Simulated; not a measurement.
# How long does r²SCAN take for Mg2NiSe3?

The system is a crystal of composition Mg2NiSe3. A run at the r²SCAN level (12 atoms, 12×12×2 k mesh) took 8.9 min, on 1 thread of an Intel Xeon Platinum 8488C (Sapphire Rapids). Every run below took under ten minutes.

Cell: 12 atoms, space group P6_3/mmc, edges of 3.829, 3.829 and 18.380 Å, angles of 90°, 90° and 120°, 19.45 Å³ per atom. Single points with forces, stress, bands on a path, DOS and populations, computed with an electronic-structure code. Settings: a 12×12×2 k mesh; spin-polarised. Hardware for each run: 1 thread of an Intel Xeon Platinum 8488C (Sapphire Rapids).

| Method | Basis | Gap (eV) | Pressure (GPa) | Largest force (eV/Å) | Net moment (μB) | Wall time | Notes |
| --- | --- | --- | --- | --- | --- | --- | --- |
| PBE | PAW, 420 eV | none | 0.0 | 0.005 | 3.96 | 4.4 min | started from an earlier run |
| r²SCAN | PAW, 500 eV | 0.94 | −0.9 | 0.265 | 4.00 | 8.9 min | also fields on a grid |

No cost ratio is given, since the runs differ in settings.

The r²SCAN run was launched with `dft run input.yaml --threads 1 --pin off --max-ram 2560MiB --backend cpu --events-out ev --progress --plain --runs-dir out`.

Each time is the wall time of a single run on a shared host, where other jobs can slow it. The program was a development build of December 2026, and later builds may differ in speed. With spin, its times can include a search for a lower state. Gaps are read on the k mesh, which can miss the band edges. Some runs may not have reached the lowest state. Results belong to these settings; their convergence is not shown here.
